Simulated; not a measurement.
What HF and r²SCAN cost for BGeSiH2Br

BGeSiH2Br has 6 atoms, and is taken here as neutral and with spin multiplicity 1. A run at the r²SCAN-D4/def2-SVP level (106 basis functions) took 1.3 s, on 2 threads of an Intel Xeon Platinum 8375C (Ice Lake). Every run below took under ten seconds.

Neighbour distances include: Ge–Br 2.65 Å, Si–Br 2.61 Å, Ge–Si 2.36 Å, B–Ge 2.03 Å. Single points, run with an electronic-structure code. Hardware for each run: 2 threads of an Intel Xeon Platinum 8375C (Ice Lake).

Method     Basis                     Energy (hartree)  HOMO–LUMO gap (eV)  Wall time  Notes
r²SCAN-D4  def2-SVP (106 functions)  −4965.92019       1.88                1.3 s      no search from other starts
HF         STO-3G (52 functions)     −4907.49445       –                   0.42 s

No cost ratio is given, since the runs differ in settings.

The r²SCAN-D4/def2-SVP run was launched with:
    dft run input.yaml --threads 2 --pin off --max-ram 4350MiB --events-out events.jsonl --progress --plain --runs-dir runs

Each time is the wall time of a single run on a shared host, where other jobs can slow it. The times of the program are those of a development build of December 2026. Unless noted, its times include a search for a lower state from other starts. The results hold for the settings shown, and need not be converged.
